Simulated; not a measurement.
# How long does CCSD(T) take for BSi8H16?

BSi8H16 has 25 atoms, and is taken here as neutral and with spin multiplicity 2. A run at the CCSD(T)/def2-SVP level (238 basis functions) needed 10 s, on one NVIDIA H100 GPU and 2 threads of an AMD EPYC 7R13 (Zen 3), building on an earlier run.

Neighbour distances: Si–Si 2.35 to 2.40 Å, B–Si 2.00 to 2.06 Å, Si–H 1.51 to 1.52 Å, B–H 1.27 Å. Single points, run with an electronic-structure code. Settings: unrestricted; no search from other starts. Each run used one NVIDIA H100 GPU and 2 threads of an AMD EPYC 7R13 (Zen 3).

| Method | Basis | Energy (hartree) | Correlation energy (hartree) | Dipole (D) | Wall time | Notes |
| --- | --- | --- | --- | --- | --- | --- |
| PBE-D4 | def2-TZVP (423 functions) | −2349.24987 | – | – | 3.0 s | density fitting; started from an earlier run |
| B97M-V | def2-TZVP (423 functions) | −2349.89984 | – | – | 6.0 s | density fitting; started from an earlier run |
| r²SCAN-D4 | def2-TZVP (423 functions) | −2350.25067 | – | 1.24 | 5.0 s | density fitting; started from an earlier run; also forces |
| HF | 6-31G (145 functions) | −2344.94623 | – | – | 1.8 s |  |
| B3LYP-D4 | def2-TZVP (423 functions) | −2350.69395 | – | – | 3.3 s | density fitting; started from an earlier run |
| LC-ωPBE | def2-TZVP (423 functions) | −2349.70820 | – | – | 3.8 s | density fitting; started from an earlier run |
| PBE0-D4 | def2-TZVP (423 functions) | −2349.49122 | – | 1.31 | 4.1 s | density fitting; started from an earlier run; also forces |
| MP2 | def2-TZVP (423 functions) | −2346.52911 | −1.04225 | – | 4.6 s | 41 frozen orbitals; started from an earlier run |
| RPA@PBE | def2-TZVP (423 functions) | −2347.38554 | −2.05198 | – | 7.5 s | 41 frozen orbitals; started from an earlier run |
| CCSD(T) | def2-SVP (238 functions) | −2345.73609 | −1.08267 | – | 10 s | 41 frozen orbitals; started from an earlier run |

No ratio to PBE-D4/def2-TZVP is drawn for the higher levels, because of different settings or a start from an earlier run.

The CCSD(T)/def2-SVP run was launched with `dft run in.yaml --threads 2 --pin off --events-out ev --progress --plain --max-ram 31744MiB --backend cuda --devices 0, --max-vram 18GiB`.

Times are wall-clock times, each measured once on a shared host, where other jobs can slow it. Other jobs may have used the GPU too. The program was a development build of December 2026, and later builds may differ in speed. Results belong to these settings; their convergence is not shown here.
